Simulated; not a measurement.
# Timings for In20: PBE, MP2 and more

In20 has 20 atoms, and is taken here as neutral and with spin multiplicity 1. A run at the MP2/def2-SVP level (520 basis functions) took 29 s, on one NVIDIA H100 GPU and 4 threads of an AMD EPYC 7R13 (Zen 3), building on an earlier run. Every run below took under a minute.

Neighbour distances: In–In 2.91 to 3.54 Å. Single points, run with an electronic-structure code. Settings: no search from other starts; core potential; started from an earlier run. Hardware for each run: one NVIDIA H100 GPU and 4 threads of an AMD EPYC 7R13 (Zen 3).
- PBE-D4 (def2-TZVP, 1000 functions; density fitting; also forces): 27 s; energy −3803.80041 hartree, HOMO–LUMO gap 0.47 eV, dipole 0.36 D
- r²SCAN-D4 (def2-TZVP, 1000 functions; density fitting): 22 s; energy −3805.04447 hartree, HOMO–LUMO gap 0.54 eV
- B3LYP-D4 (def2-TZVP, 1000 functions; density fitting): 28 s; energy −3804.98041 hartree, HOMO–LUMO gap 1.08 eV
- PBE0-D4 (def2-TZVP, 1000 functions; density fitting): 57 s; energy −3803.67886 hartree, HOMO–LUMO gap 1.25 eV
- MP2 (def2-SVP, 520 functions; 80 frozen orbitals): 29 s; energy −3786.68095 hartree, correlation energy −2.05988 hartree

No ratio to PBE-D4/def2-TZVP is drawn for the higher levels, since the runs differ in settings.

The MP2/def2-SVP run was launched with `dft run in.yaml --threads 4 --pin off --events-out ev --progress --plain --max-ram 66560MiB --backend cuda --devices 0, --max-vram 37GiB`.

Each time is the wall time of a single run on a host shared with other jobs, which makes it rough. Other jobs may have used the GPU too. The program was a development build of December 2026, and later builds may differ in speed. The results hold for the settings shown, and need not be converged.
